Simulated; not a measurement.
# The cost of calculations on Si2H2F3

Si2H2F3 (SMILES F[SiH][SiH](F)F) has 7 atoms, and is taken here as neutral and with spin multiplicity 2. A run at the CCSD(T)/def2-TZVPP level (205 basis functions) took 4.6 min, on 4 threads of an Arm Neoverse V1. Every run below took under five minutes.

Neighbour distances: Si–Si 2.35 Å, Si–F 1.59 to 1.61 Å, Si–H 1.48 to 1.49 Å. Single points, computed with an electronic-structure code. Settings: unrestricted. Hardware for each run: 4 threads of an Arm Neoverse V1.

| Method | Basis | Energy (hartree) | Correlation energy (hartree) | Dipole (D) | Wall time | Notes |
| --- | --- | --- | --- | --- | --- | --- |
| LDA | def2-TZVPP (205 functions) | −875.78656 | – | – | 1.2 s |  |
| revPBE-D4 | def2-TZVPP (205 functions) | −879.79780 | – | – | 2.2 s |  |
| B97M-V | def2-TZVPP (205 functions) | −879.75517 | – | – | 11 s |  |
| r²SCAN-D4 | def2-TZVPP (205 functions) | −879.84386 | – | 1.09 | 6.0 s | also forces |
| BHLYP-D4 | def2-TZVPP (205 functions) | −879.92003 | – | – | 3.5 s |  |
| HSE06-D4 | def2-TZVPP (205 functions) | −879.46271 | – | – | 3.8 s |  |
| PBE0-D4 | def2-TZVPP (205 functions) | −879.48798 | – | – | 3.6 s |  |
| B2PLYP | def2-TZVPP (205 functions) | −879.62057 | – | – | 5.5 s | 13 frozen orbitals |
| MP2 | def2-QZVPP (371 functions) | −878.74607 | −1.04731 | – | 16 s | 13 frozen orbitals |
| RPA@PBE | def2-TZVPP (205 functions) | −879.09569 | −1.50632 | – | 4.4 s | 13 frozen orbitals |
| CCSD(T) | def2-TZVPP (205 functions) | −878.67476 | −1.00940 | – | 4.6 min | 13 frozen orbitals |

No ratio to LDA/def2-TZVPP is drawn for the higher levels, because of different settings or searches for a lower state.

The CCSD(T)/def2-TZVPP run was launched with `dft run in.yaml --threads 4 --pin off --events-out ev --progress --plain --max-ram 10444MiB`.

Times are wall-clock times, each measured once on a shared host, where other jobs can slow it. The times of the program are those of a development build of December 2026. Unless noted, its times include a search for a lower state from other starts. Results belong to these settings; their convergence is not shown here.
